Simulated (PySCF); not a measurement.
# C5H8N2S: results and run times by method

C5H8N2S (SMILES CN(C)c1cncs1) has 16 atoms, and is taken here as neutral and with spin multiplicity 1. An NMR calculation at the PBE0/pcSseg-1 level (183 basis functions) took 23 s in PySCF, on 1 thread of an Intel Xeon Platinum 8375C (Ice Lake). Every run below took under a minute.

Neighbour distances: C–S 1.74 to 1.75 Å, C–N 1.28 to 1.45 Å, C–C 1.37 Å, C–H 1.07 to 1.10 Å. NMR calculations, run with PySCF 2.14.0 (with in-house routines). Settings: density fitting. Each run used 1 thread of an Intel Xeon Platinum 8375C (Ice Lake).

| Method | Basis | Mean C shielding (ppm) | Mean H shielding (ppm) | HOMO–LUMO gap (eV) | Wall time | Notes |
| --- | --- | --- | --- | --- | --- | --- |
| KT2 | 6-31++G** (196 functions) | 105.8 | 27.71 | 3.64 | 51 s | also field gradients and a triplet excitation |
| PBE0 | pcSseg-1 (183 functions) | 85.3 | 27.72 | 5.53 | 23 s |  |

No ratio is drawn from the two times, since the runs differ in settings.

Times are wall-clock times, each measured once on a shared host, where other jobs can slow it. The results hold for the settings shown, and need not be converged.
